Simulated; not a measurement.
# The cost of calculations on C4H5FGeO

C4H5FGeO (SMILES Fc1c[c]([GeH3])co1) has 12 atoms, and is taken here as neutral and with spin multiplicity 1. A run at the CCSD(T)/def2-SVP level (141 basis functions) took 18 s, on 2 threads of an Intel Xeon 6975P-C (Granite Rapids). Every run below took under a minute.

Neighbour distances include: Ge–C 1.94 Å, C–F 1.31 Å, C–O 1.34 to 1.37 Å, C–C 1.36 to 1.45 Å. Single points, run with an electronic-structure code. Each one ran with 2 threads of an Intel Xeon 6975P-C (Granite Rapids).
- MP2 (def2-TZVPP, 304 functions; 15 frozen orbitals): 11 s; energy −2405.49776 hartree, correlation energy −1.36412 hartree
- CCSD(T) (def2-SVP, 141 functions; 15 frozen orbitals): 18 s; energy −2404.66811 hartree, correlation energy −1.18417 hartree

No ratio is drawn from the two times, since the runs differ in settings.

Another geometry was used too. Neighbour distances include: Ge–C 1.93 Å, C–F 1.33 Å, C–O 1.34 to 1.35 Å, C–C 1.35 to 1.43 Å. Single point, run with an electronic-structure code. Settings: def2-SVP (141 functions); no search from other starts. r²SCAN-D4 took 1.6 s on 2 threads of an Intel Xeon 6975P-C (Granite Rapids). Result: energy −2406.77629 hartree, HOMO–LUMO gap 5.13 eV.

The CCSD(T)/def2-SVP run was launched with `dft run input.yaml --threads 2 --pin off --max-ram 5220MiB --events-out events.jsonl --progress --plain --runs-dir runs`.

Each time is the wall time of a single run on a shared host, where other jobs can slow it. The times of the program are those of a development build of December 2026. Unless noted, its times include a search for a lower state from other starts. Results belong to these settings; their convergence is not shown here.
